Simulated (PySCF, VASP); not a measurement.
# What G₀W₀@PBE0 cost for GeH3Cl

The system is GeH3Cl in a periodic box. A run at the G₀W₀@PBE0 level (5 atoms, 1×1×1 k mesh) took 66 s in PySCF, on 2 threads of an Intel Xeon at 2.5 GHz (Skylake/Cascade Lake), building on an earlier run.

Cell: 5 atoms, edges of 12.000 Å, angles of 90°. Single points, run with PySCF 2.14.0. Settings: Gaussian basis pob-tzvp-rev2 (all-electron); a 1×1×1 k mesh; no spin polarisation; integrals read from an earlier run. Each run used 2 threads of an Intel Xeon at 2.5 GHz (Skylake/Cascade Lake).
- RPA@PBE (14 frozen bands; time includes a second solve with a finite-size correction): 75 s; correlation energy −3.430 eV/atom
- G₀W₀@PBE0 (14 frozen bands): 66 s; gap 13.84 eV

No cost ratio is given, because of a start from an earlier run. The 13.84 eV of G₀W₀@PBE0 is a quasiparticle gap; its starting point has 9.13 eV.

Cell: 5 atoms, edges of 12.000 Å, angles of 90°. Its atoms' positions may differ from those above. Single point with forces, run with VASP 6.6.1. Settings: plane waves to 360 eV with PAW (Cl, Ge_d, H); a 1×1×1 k mesh; no spin polarisation. PBE result: gap 5.88 eV, largest force 0.519 eV/Å.

The forces show that the atoms are well away from equilibrium.

The G₀W₀@PBE0 run was launched with `OMP_NUM_THREADS=2 python -u run.py > log`.

Each time is the wall time of a single run on a shared host, where other jobs can slow it. Gaps lie between the cell's highest filled and lowest empty level on the k mesh. Results belong to these settings; their convergence is not shown here.
